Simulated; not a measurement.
# The cost of calculations on CoPt2

CoPt2 has 3 atoms, and is taken here with a charge of +1 and with spin multiplicity 3, which need not be its ground state. A run at the PBE0-D4/def2-TZVP level (125 basis functions) needed 53 s, on 4 threads of an Arm Neoverse V2.

Neighbour distances: Pt–Pt 2.48 Å, Co–Pt 2.42 Å. Single points, computed with an electronic-structure code. Settings: def2-TZVP (125 functions); unrestricted; no search from other starts; core potential. Each one ran with 4 threads of an Arm Neoverse V2.
- PBE-D4 (started from an earlier run): 10 s; energy −1621.07804 hartree
- r²SCAN-D4 (started from an earlier run): 25 s; energy −1621.27832 hartree
- PBE0-D4: 53 s; energy −1620.92535 hartree

No ratio to PBE-D4 is drawn for r²SCAN-D4 or PBE0-D4, because of different settings or a start from an earlier run. ⟨S²⟩ of the unrestricted determinant reaches 3.03, against 2.00 for a pure spin state.

The PBE0-D4 run was launched with `dft run in.yaml --threads 4 --pin off --events-out ev --progress --plain --max-ram 3916MiB`.

Each time is the wall time of a single run on a shared host, where other jobs can slow it. The program was a development build of December 2026, and later builds may differ in speed. The results hold for the settings shown, and need not be converged.
